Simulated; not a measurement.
How long does HSE06 take for Hf4Si4O17?

The system is a supercell of composition Hf4Si4O17 with a charge of −1 per cell. A run at the HSE06 level (25 atoms, 1×1×1 shifted k mesh) took 32 s, on one NVIDIA H100 GPU and 2 threads of an AMD EPYC 7R13 (Zen 3), building on an earlier run.

Cell: 25 atoms, edges of 6.647, 6.647 and 6.015 Å, angles of 90°, 10.63 Å³ per atom. Single points with forces, computed with an electronic-structure code. Settings: a 1×1×1 shifted k mesh; spin-polarised; total moment held. Each one ran with one NVIDIA H100 GPU and 2 threads of an AMD EPYC 7R13 (Zen 3).

Method  Basis                         Gap (eV)  Largest force (eV/Å)  Net moment (μB)  Wall time  Notes
PBE     PAW (an earlier set), 550 eV  1.43      0.006                 1.00             3.5 s
r²SCAN  PAW (an earlier set), 500 eV  2.24      0.419                 1.00             6.4 s
HSE06   PAW (an earlier set), 420 eV  3.80      0.681                 1.00             32 s       started from an earlier run; also populations, field gradients and analysis of states

No ratio to PBE is drawn for r²SCAN or HSE06, since the runs differ in settings.

Times are wall-clock times, each measured once on a host shared with other jobs, which makes it rough. Other jobs may have used the GPU too. The times of the program are those of a development build of December 2026. With spin, its times can include a search for a lower state. Gaps lie between the cell's highest filled and lowest empty level on the k mesh. The 1×1×1 mesh is coarse, and a denser one would cost more. Results belong to these settings; their convergence is not shown here.
